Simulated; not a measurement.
# CH2InSi: results and run times by method

CH2InSi (SMILES C=[Si][In]) has 5 atoms, and is taken here as neutral and with spin multiplicity 2. A run at the r²SCAN-D4/def2-SVP level (68 basis functions) finished in 12 s, on 1 thread of an Intel Xeon at 2.5 GHz (Skylake/Cascade Lake). Every run below took under a minute.

Neighbour distances: In–Si 2.70 Å, Si–C 1.78 Å, C–H 1.08 to 1.10 Å. Single points, run with an electronic-structure code. Settings: unrestricted. Each run used 1 thread of an Intel Xeon at 2.5 GHz (Skylake/Cascade Lake).
- r²SCAN-D4 (def2-SVP, 68 functions; no search from other starts; core potential): 12 s; energy −518.76484 hartree
- HF (STO-3G, 43 functions): 29 s; energy −6006.89540 hartree

No cost ratio is given, since the runs differ in settings. ⟨S²⟩ of the unrestricted determinant reaches 1.43, against 0.75 for a pure spin state. A busy host probably lengthened the runs of r²SCAN-D4/def2-SVP and HF/STO-3G.

The r²SCAN-D4/def2-SVP run was launched with `dft run input.yaml --threads 1 --pin off --max-ram 2610MiB --events-out events.jsonl --progress --plain --runs-dir runs`.

Each time is the wall time of a single run on a shared host, where other jobs can slow it. The program was a development build of December 2026, and later builds may differ in speed. Unless noted, its times include a search for a lower state from other starts. Results belong to these settings; their convergence is not shown here.
